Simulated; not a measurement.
# LiHf32O64 at 3 levels of theory: results, times and hardware

The system is a supercell of composition LiHf32O64. A run at the HSE06 level (97 atoms, 1×1×1 k mesh) took 2.0 min, on one NVIDIA H100 GPU and 4 threads of an AMD EPYC 7R13 (Zen 3), building on an earlier run.

Cell: 97 atoms, edges of 10.589, 11.438 and 10.203 Å, angles of 90°, 90° and 62.4°, 11.29 Å³ per atom. Single points with forces, computed with an electronic-structure code. Settings: spin-polarised; total moment held. Each run used one NVIDIA H100 GPU and 4 threads of an AMD EPYC 7R13 (Zen 3).

| Method | Basis | k mesh | Gap (eV) | Largest force (eV/Å) | Net moment (μB) | Wall time | Notes |
| --- | --- | --- | --- | --- | --- | --- | --- |
| PBE | PAW (an earlier set), 420 eV | 2×2×2 shifted | 0.62 | 0.053 | 1.00 | 48 s | started from an earlier run; also populations, field gradients and analysis of states |
| r²SCAN | PAW (an earlier set), 500 eV | 1×1×1 | 0.99 | 0.220 | 1.00 | 14 s |  |
| HSE06 | PAW (an earlier set), 420 eV | 1×1×1 | 1.57 | 0.315 | 1.00 | 2.0 min | started from an earlier run; also populations, field gradients and analysis of states |

No ratio to PBE is drawn for r²SCAN or HSE06, since the runs differ in settings.

Times are wall-clock times, each measured once on a shared host, where other jobs can slow it. Other jobs may have used the GPU too. The program was a development build of December 2026, and later builds may differ in speed. With spin, its times can include a search for a lower state. Gaps lie between the cell's highest filled and lowest empty level on the k mesh. Results belong to these settings; their convergence is not shown here.
